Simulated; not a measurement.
What PBE and PBE0 cost for C14H8O2

C14H8O2 has 24 atoms, and is taken here with a charge of +1 and with spin multiplicity 2. A run at the PBE0-D4/def2-SVP level (264 basis functions) finished in 41 s, on 4 threads of an Arm Neoverse V2. Every run below took under a minute.

Neighbour distances: C–O 1.22 Å, C–C 1.40 to 1.55 Å, C–H 1.10 Å. Single points, computed with an electronic-structure code. Settings: def2-SVP (264 functions); unrestricted; no search from other starts. Each one ran with 4 threads of an Arm Neoverse V2.

Method   Energy (hartree)  Wall time  Notes
PBE-D4   −687.18302        15 s       started from an earlier run
PBE0-D4  −687.19222        41 s

No ratio is drawn from the two times, since the runs differ in settings.

The PBE0-D4 run was launched with:
    dft run in.yaml --threads 4 --pin off --events-out ev --progress --plain --max-ram 6963MiB

Times are wall-clock times, each measured once on a shared host, where other jobs can slow it. The times of the program are those of a development build of December 2026. Results belong to these settings; their convergence is not shown here.
